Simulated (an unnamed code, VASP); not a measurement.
Sn14Ge16 at 3 levels of theory: results, times and hardware

The system is an interface cell of composition Sn14Ge16. A run at the HSE06 level (30 atoms, 4×4×1 k mesh) needed 2.2 min in the unnamed code, on one NVIDIA H100 GPU and 4 threads of an AMD EPYC 7R13 (Zen 3).

Cell: 30 atoms, edges of 4.013, 4.013 and 57.704 Å, angles of 90°, 90° and 120°. Single points with forces, populations and analysis of states, run with the unnamed code. Settings: a 4×4×1 k mesh; no spin polarisation. Hardware for each run: one NVIDIA H100 GPU and 4 threads of an AMD EPYC 7R13 (Zen 3).

Method  Basis        Gap (eV)  Largest force (eV/Å)  Wall time  Notes
r²SCAN  PAW, 500 eV  none      0.762                 7.5 s      also fields on a grid
HSE06   PAW, 420 eV  none      0.751                 2.2 min

No ratio is drawn from the two times, since the runs differ in settings. The forces show that the atoms are well away from equilibrium.

Another structure of this composition: 30 atoms, edges of 4.624, 4.624 and 51.279 Å, angles of 90°, 90° and 120°. Single point with forces and stress, computed with VASP 6.6.1. Settings: plane waves to 410 eV with PAW (Ge_d, Sn_d); a 6×6×1 k mesh; no spin polarisation. PBEsol result: gap 0.02 eV, largest force 0.046 eV/Å.

The HSE06 run was launched with:
    dft run in.yaml --threads 4 --pin off --max-ram 42750MiB --runs-dir r --events-out ev --progress --plain --backend cuda --devices 0, --max-vram 37GiB

Times are wall-clock times, each measured once on a shared host, where other jobs can slow it. Other jobs may have used the GPU too. The times of the unnamed code are those of a development build of December 2026. Gaps lie between the cell's highest filled and lowest empty level on the k mesh. The 4×4×1 mesh is coarse, and a denser one would cost more. The results hold for the settings shown, and need not be converged.
